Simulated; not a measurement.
# Cu16 at 3 levels of theory: results, times and hardware

The system is a slab of composition Cu16. A run at the HSE06 level (16 atoms, 6×6×1 k mesh) needed 4.1 min, on 8 threads of an Arm Neoverse V2.

Cell: 16 atoms, edges of 5.112, 5.112 and 24.261 Å, angles of 90°, 90° and 60°. Single points with forces, run with an electronic-structure code. Settings: a 6×6×1 k mesh; no spin polarisation.

| Method | Basis | Gap (eV) | Largest force (eV/Å) | Wall time | Hardware |
| --- | --- | --- | --- | --- | --- |
| PBE-D3(BJ) | PAW, 420 eV | none | 0.201 | 16 s | 8 threads, Arm Neoverse N1 |
| r²SCAN | PAW, 500 eV | none | 0.290 | 37 s | 8 threads, Arm Neoverse N1 |
| HSE06 | PAW, 420 eV | none | 0.090 | 4.1 min | 8 threads, Arm Neoverse V2 |

No ratio to PBE-D3(BJ) is drawn for r²SCAN or HSE06, since the runs differ in hardware or settings.

The HSE06 run was launched with `dft run input.yaml --threads 8 --pin off --max-ram 20480MiB --backend cpu --events-out ev --progress --plain --runs-dir out`.

Times are wall-clock times, each measured once on a shared host, where other jobs can slow it. The times of the program are those of a development build of December 2026. Results belong to these settings; their convergence is not shown here.
